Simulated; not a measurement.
C6H21Al3O3: results and run times by method

C6H21Al3O3 has 33 atoms, and is taken here as neutral and with spin multiplicity 1. A run at the MP2/def2-SVP level (285 basis functions) needed 18 s, on 4 threads of an Arm Neoverse V1, building on an earlier run.

Neighbour distances: Al–O 1.88 to 1.89 Å, Al–C 1.97 to 1.98 Å, O–H 0.97 to 0.98 Å, C–H 1.11 Å. Single points, computed with an electronic-structure code. Settings: no search from other starts. Each one ran with 4 threads of an Arm Neoverse V1.

Method     Basis                      Energy (hartree)  Correlation energy (hartree)  HOMO–LUMO gap (eV)  Wall time  Notes
PBE-D4     def2-SVP (285 functions)   −1193.03196       –                             5.45                8.0 s      started from an earlier run
r²SCAN-D4  def2-TZVP (516 functions)  −1194.49118       –                             5.90                35 s       started from an earlier run
HF         6-31G (162 functions)      −1189.90332       –                             13.81               3.2 s
B3LYP-D4   6-31G (162 functions)      −1194.52758       –                             7.11                7.5 s
PBE0-D4    def2-SVP (285 functions)   −1193.17101       –                             7.64                19 s       started from an earlier run
MP2        def2-SVP (285 functions)   −1191.22598       −1.65831                      –                   18 s       24 frozen orbitals; started from an earlier run

On like hardware and at like settings, B3LYP-D4/6-31G took about 2.4 times as long as HF/6-31G. No ratio to HF/6-31G is drawn for PBE0-D4/def2-SVP or MP2/def2-SVP, since the runs differ in settings.

The MP2/def2-SVP run was launched with:
    dft run in.yaml --threads 4 --pin off --events-out ev --progress --plain --max-ram 6963MiB

Each time is the wall time of a single run on a host shared with other jobs, which makes it rough. The program was a development build of December 2026, and later builds may differ in speed. The results hold for the settings shown, and need not be converged.
